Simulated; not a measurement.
# Timings for Al16O23: PBE, HSE06 and more

The system is a supercell of composition Al16O23 with a charge of +2 per cell. A run at the HSE06 level (39 atoms, 1×1×1 shifted k mesh) needed 10 s, on one NVIDIA H100 GPU and 2 threads of an AMD EPYC 7R13 (Zen 3), building on an earlier run. Every run below took under a minute.

Cell: 39 atoms, edges of 5.181, 10.361 and 10.361 Å, angles of 55.3°, 8.98 Å³ per atom. Single points with forces, computed with an electronic-structure code. Settings: a 1×1×1 shifted k mesh; no spin polarisation. Each run used one NVIDIA H100 GPU and 2 threads of an AMD EPYC 7R13 (Zen 3).

| Method | Basis | Gap (eV) | Largest force (eV/Å) | Wall time | Notes |
| --- | --- | --- | --- | --- | --- |
| PBE | PAW (an earlier set), 550 eV | 4.05 | 0.006 | 2.7 s |  |
| r²SCAN | PAW (an earlier set), 500 eV | 4.52 | 0.216 | 2.4 s |  |
| HSE06 | PAW (an earlier set), 420 eV | 5.64 | 0.356 | 10 s | started from an earlier run; also populations and analysis of states |

No ratio to PBE is drawn for r²SCAN or HSE06, since the runs differ in settings.

Times are wall-clock times, each measured once on a host shared with other jobs, which makes it rough. Other jobs may have used the GPU too. The times of the program are those of a development build of December 2026. Gaps lie between the cell's highest filled and lowest empty level on the k mesh. The 1×1×1 mesh is coarse, and a denser one would cost more. Results belong to these settings; their convergence is not shown here.
